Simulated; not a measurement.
The cost of calculations on CH3N2O2

CH3N2O2 (SMILES CN=O.N#[O+]) has 8 atoms, and is taken here with a charge of +1 and with spin multiplicity 1. A run at the CCSD(T)/6-31G* level (81 basis functions) took 10 s, on 1 thread of an Intel Xeon at 2.7 GHz. Every run below took under a minute.

Neighbour distances: N–O 1.10 to 1.18 Å, C–N 1.38 Å, C–H 1.10 Å. No bond of normal length joins CH3NO and NO, which come within 2.03 Å. Single points, computed with an electronic-structure code. Settings: 6-31G* (81 functions). Each one ran with 1 thread of an Intel Xeon at 2.7 GHz.

Method    Energy (hartree)  Correlation energy (hartree)  Wall time  Notes
PBE       −299.07509        –                             2.6 s
SVWN5     −297.08122        –                             2.1 s
B97M-V    −299.31370        –                             6.3 s
HF        −297.71956        –                             1.1 s
B3LYP-D4  −299.37081        –                             2.7 s
PBE0-D4   −299.03939        –                             1.7 s
ωB97M-V   −299.26288        –                             9.3 s
B2PLYP    −299.09464        –                             5.1 s      5 frozen orbitals
MP2       −298.54496        −0.82540                      1.7 s      5 frozen orbitals
RPA@PBE   −298.91488        −1.27673                      10 s       5 frozen orbitals
CCSD(T)   −298.59303        −0.87347                      10 s       5 frozen orbitals

At the same numerical settings on the same kind of machine, MP2 took about 0.65 times as long as B3LYP-D4. A ratio under one can come from fewer iterations or a quieter host. No ratio to B3LYP-D4 is drawn for B2PLYP, RPA@PBE or CCSD(T), because of different settings or searches for a lower state. MP2 gives 94 % of the correlation energy of CCSD(T).

The CCSD(T) run was launched with:
    dft run job.yaml --threads 1 --pin off --max-ram 2610MiB --events-out events.jsonl --progress --plain --runs-dir runs

Each time is the wall time of a single run on a host shared with other jobs, which makes it rough. The program was a development build of December 2026, and later builds may differ in speed. Unless noted, its times include a search for a lower state from other starts. Results belong to these settings; their convergence is not shown here.
